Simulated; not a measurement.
Timings for C4H2Mg: HF and r²SCAN

C4H2Mg has 7 atoms, and is taken here as neutral and with spin multiplicity 1. A run at the r²SCAN-D4/def2-SVP level (84 basis functions) took 2.0 s, on 1 thread of an Intel Xeon 6975P-C (Granite Rapids). Every run below took under ten seconds.

Neighbour distances: Mg–C 2.06 to 2.71 Å, C–C 1.21 to 1.42 Å, C–H 1.05 to 1.09 Å. Single points, run with an electronic-structure code. Hardware for each run: 1 thread of an Intel Xeon 6975P-C (Granite Rapids).

Method     Basis                    Energy (hartree)  Wall time  Notes
r²SCAN-D4  def2-SVP (84 functions)  −353.18564        2.0 s      no search from other starts
HF         STO-3G (31 functions)    −347.59656        0.24 s

No cost ratio is given, since the runs differ in settings.

The r²SCAN-D4/def2-SVP run was launched with:
    dft run input.yaml --threads 1 --pin off --max-ram 2610MiB --events-out events.jsonl --progress --plain --runs-dir runs

Each time is the wall time of a single run on a shared host, where other jobs can slow it. The times of the program are those of a development build of December 2026. Unless noted, its times include a search for a lower state from other starts. Results belong to these settings; their convergence is not shown here.
